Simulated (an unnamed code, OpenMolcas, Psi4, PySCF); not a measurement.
# CAlClFNO at 15 levels of theory: results, times and hardware

CAlClFNO (SMILES O=C=[N][Al]([F])[Cl]) has 6 atoms, and is taken here as neutral and with spin multiplicity 1. A run at the CCSD(T)/cc-pVDZ level (92 basis functions) finished in 46 s in PySCF, on 1 thread of an Arm Neoverse V2.

Neighbour distances include: Al–Cl 2.06 Å, Al–F 1.63 Å, Al–N 1.74 Å, C–O 1.16 Å. Single points, run with PySCF 2.14.0.

| Method | Basis | Energy (hartree) | Correlation energy (hartree) | HOMO–LUMO gap (eV) | Dipole (D) | Wall time | Hardware | Notes |
| --- | --- | --- | --- | --- | --- | --- | --- | --- |
| PBE | cc-pVDZ (92 functions) | −970.16327 | – | 5.67 | 0.42 | 24 s | 1 thread, Arm Neoverse V2 |  |
| SVWN5 | cc-pVDZ (92 functions) | −966.29342 | – | 5.65 | 0.46 | 14 s | 1 thread, Arm Neoverse V2 |  |
| TPSS | cc-pVDZ (92 functions) | −970.83371 | – | 5.92 | 0.38 | 47 s | 1 thread, Arm Neoverse V2 |  |
| r²SCAN | cc-pVDZ (92 functions) | −970.59180 | – | 6.43 | 0.42 | 44 s | 1 thread, Arm Neoverse V2 |  |
| HF | 3-21G (62 functions) | −963.26154 | – | 14.16 | 0.43 | 0.72 s | 1 thread, Arm Neoverse V2 |  |
| B3LYP | cc-pVDZ (92 functions) | −970.79665 | – | 7.44 | 0.48 | 23 s | 1 thread, Arm Neoverse V2 |  |
| BHLYP | cc-pVDZ (92 functions) | −970.64848 | – | 10.11 | 0.55 | 21 s | 1 thread, Arm Neoverse V2 |  |
| PBE0 | cc-pVDZ (92 functions) | −970.22264 | – | 7.97 | 0.48 | 22 s | 1 thread, Arm Neoverse V2 |  |
| B2PLYP | cc-pVDZ (92 functions) | −970.29107 | – | – | – | 23 s | 1 thread, Arm Neoverse V2 | 14 frozen orbitals |
| MP2 | 6-31+G* (116 functions) | −969.04209 | −0.80334 | – | – | 34 s | 1 thread, Intel Xeon Platinum 8488C (Sapphire Rapids) | 14 frozen orbitals; also forces |
| G₀W₀@BP86 | cc-pVDZ (92 functions) | – | – | 11.57 | – | 16 s | 1 thread, Arm Neoverse V1 |  |
| CCSD(T) | cc-pVDZ (92 functions) | −969.13493 | −0.86352 | – | – | 46 s | 1 thread, Arm Neoverse V2 | 14 frozen orbitals |

At the same numerical settings on the same kind of machine, PBE0/cc-pVDZ took about 0.89 times as long as PBE/cc-pVDZ, B2PLYP/cc-pVDZ about as long and CCSD(T)/cc-pVDZ about 1.9 times. A ratio under one can come from fewer iterations or a quieter host. No ratio to PBE/cc-pVDZ is drawn for MP2/6-31+G* or G₀W₀@BP86/cc-pVDZ, since the runs differ in hardware and settings. The GW gap is that between quasiparticle levels.

The geometry is the same as above. Single points, computed with the unnamed code. Settings: cc-pVDZ (92 functions). Each run used 1 thread of an Arm Neoverse V2.

| Method | Energy (hartree) | Correlation energy (hartree) | HOMO–LUMO gap (eV) | Notes |
| --- | --- | --- | --- | --- |
| PBE | −970.16327 | – | 5.67 |  |
| r²SCAN | −970.59181 | – | 6.43 |  |
| HF | −968.27141 | – | 14.44 |  |
| B3LYP | −970.79665 | – | 7.44 |  |
| B2PLYP | −970.29107 | – | – | 14 frozen orbitals |
| MP2 | −969.09653 | −0.82512 | – | 14 frozen orbitals |
| RPA@PBE | −969.43640 | −1.22111 | – | 14 frozen orbitals |
| CCSD(T) | −969.13493 | −0.86352 | – | 14 frozen orbitals |

MP2 gives 96 % of the correlation energy of CCSD(T).

The geometry is the same as above. Single points, computed with Psi4 1.11. Settings: cc-pVDZ (92 functions).

| Method | Energy (hartree) | Correlation energy (hartree) | HOMO–LUMO gap (eV) | Dipole (D) | Hardware | Notes |
| --- | --- | --- | --- | --- | --- | --- |
| PBE | −970.16327 | – | 5.67 | 0.42 | 1 thread, Intel Xeon 6975P-C (Granite Rapids) | also forces |
| TPSS | −970.83371 | – | 5.92 | 0.38 | 1 thread, AMD EPYC 9R45 (Zen 5) | also forces |
| HF | −968.27141 | – | 14.44 | 0.59 | 1 thread, AMD EPYC 9R45 (Zen 5) | also forces |
| PBE0 | −970.22264 | – | 7.97 | 0.48 | 1 thread, AMD EPYC 9R45 (Zen 5) | also forces |
| DSD-PBEP86 | −969.68474 | – | – | – | 1 thread, Intel Xeon Platinum 8488C (Sapphire Rapids) | 14 frozen orbitals; density fitting for correlation |
| MP2 | −969.09653 | −0.82512 | – | – | 1 thread, AMD EPYC 9R45 (Zen 5) | 14 frozen orbitals |
| MP3 | −969.09710 | −0.82569 | – | – | 1 thread, Intel Xeon Platinum 8488C (Sapphire Rapids) | 14 frozen orbitals |
| CCSD(T) | −969.13493 | −0.86352 | – | – | 1 thread, Intel Xeon 6975P-C (Granite Rapids) | 14 frozen orbitals |

MP2 gives 96 % of the correlation energy of CCSD(T).

The geometry is the same as above. Single points, computed with OpenMolcas 26.06. Settings: cc-pVDZ (92 functions). Hardware for each run: 1 thread of an Intel Xeon Platinum 8259CL (Cascade Lake).

| Method | Energy (hartree) | Correlation energy (hartree) | HOMO–LUMO gap (eV) | Dipole (D) | Notes |
| --- | --- | --- | --- | --- | --- |
| PBE | −970.16327 | – | 5.67 | 0.42 | also forces |
| r²SCAN | −970.59178 | – | 6.43 | 0.42 | also forces |
| HF | −968.27141 | – | 14.44 | 0.59 | also forces |
| PBE0 | −970.22264 | – | 7.97 | 0.48 | also forces |
| B2PLYP | −970.29107 | – | – | – | 14 frozen orbitals |
| MP2 | −969.09653 | −0.82512 | – | – | 14 frozen orbitals |
| CCSD(T) | −969.13493 | −0.86352 | – | – | 14 frozen orbitals |

MP2 gives 96 % of the correlation energy of CCSD(T).

The CCSD(T)/cc-pVDZ (PySCF) run was launched with `OMP_NUM_THREADS=1 python calc.py`.

Each time is the wall time of a single run on a shared host, where other jobs can slow it. The results hold for the settings shown, and need not be converged.
